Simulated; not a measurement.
# What PBE and r²SCAN cost for Mo2CrB2

The system is a crystal of composition Mo2CrB2. A run at the r²SCAN level (10 atoms, 8×8×12 k mesh) took 2.9 min, on 1 thread of an Intel Xeon 6975P-C (Granite Rapids). Every run below took under five minutes.

Cell: 10 atoms, space group P4/mbm, edges of 5.829, 5.829 and 3.121 Å, angles of 90°, 10.60 Å³ per atom. Single points with forces, stress, bands on a path, DOS, Bader charges and populations, computed with an electronic-structure code. Settings: an 8×8×12 k mesh; no spin polarisation. Hardware for each run: 1 thread of an Intel Xeon 6975P-C (Granite Rapids).

| Method | Basis | Gap (eV) | Pressure (GPa) | Largest force (eV/Å) | Wall time | Notes |
| --- | --- | --- | --- | --- | --- | --- |
| LDA | PAW, 420 eV | none | −13.3 | 0.026 | 1.9 min |  |
| PBE | PAW, 420 eV | none | 0.0 | 0.013 | 2.0 min | also fields on a grid |
| r²SCAN | PAW, 500 eV | none | −3.4 | 0.020 | 2.9 min | also fields on a grid |

No ratio to PBE is drawn for r²SCAN, since the runs differ in settings.

The r²SCAN run was launched with `dft run input.yaml --threads 1 --pin off --max-ram 2560MiB --backend cpu --events-out ev --progress --plain --runs-dir out`.

Times are wall-clock times, each measured once on a shared host, where other jobs can slow it. The program was a development build of December 2026, and later builds may differ in speed. Results belong to these settings; their convergence is not shown here.
